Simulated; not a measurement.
# Timings for C2H5B3ClN3: r²SCAN, CCSD(T) and more

C2H5B3ClN3 (SMILES C#CB1NBNB(Cl)N1) has 14 atoms, and is taken here as neutral and with spin multiplicity 1. A run at the CCSD(T)/def2-SVP level (155 basis functions) needed 2.0 min, on 2 threads of an Intel Xeon at 2.5 GHz (Skylake/Cascade Lake). Every run below took under five minutes.

Neighbour distances include: B–Cl 1.79 Å, C–C 1.22 Å, B–N 1.42 to 1.43 Å, B–C 1.54 Å. Single points, computed with an electronic-structure code. Each one ran with 2 threads of an Intel Xeon at 2.5 GHz (Skylake/Cascade Lake).
- MP2 (def2-TZVPP, 360 functions; 13 frozen orbitals): 48 s; energy −777.33037 hartree, correlation energy −1.37204 hartree
- CCSD(T) (def2-SVP, 155 functions; 13 frozen orbitals): 2.0 min; energy −776.65033 hartree, correlation energy −1.19935 hartree

No cost ratio is given, since the runs differ in settings.

Another geometry was used too. Neighbour distances include: B–Cl 1.75 Å, C–C 1.20 Å, B–N 1.41 to 1.43 Å, B–C 1.52 Å. Single point, run with an electronic-structure code. Settings: def2-SVP (155 functions); no search from other starts. r²SCAN-D4 took 6.3 s on 2 threads of an Intel Xeon at 2.5 GHz (Skylake/Cascade Lake). Result: energy −777.89664 hartree, HOMO–LUMO gap 5.58 eV.

The CCSD(T)/def2-SVP run was launched with `dft run input.yaml --threads 2 --pin off --max-ram 5220MiB --events-out events.jsonl --progress --plain --runs-dir runs`.

Times are wall-clock times, each measured once on a host shared with other jobs, which makes it rough. The program was a development build of December 2026, and later builds may differ in speed. Unless noted, its times include a search for a lower state from other starts. The results hold for the settings shown, and need not be converged.
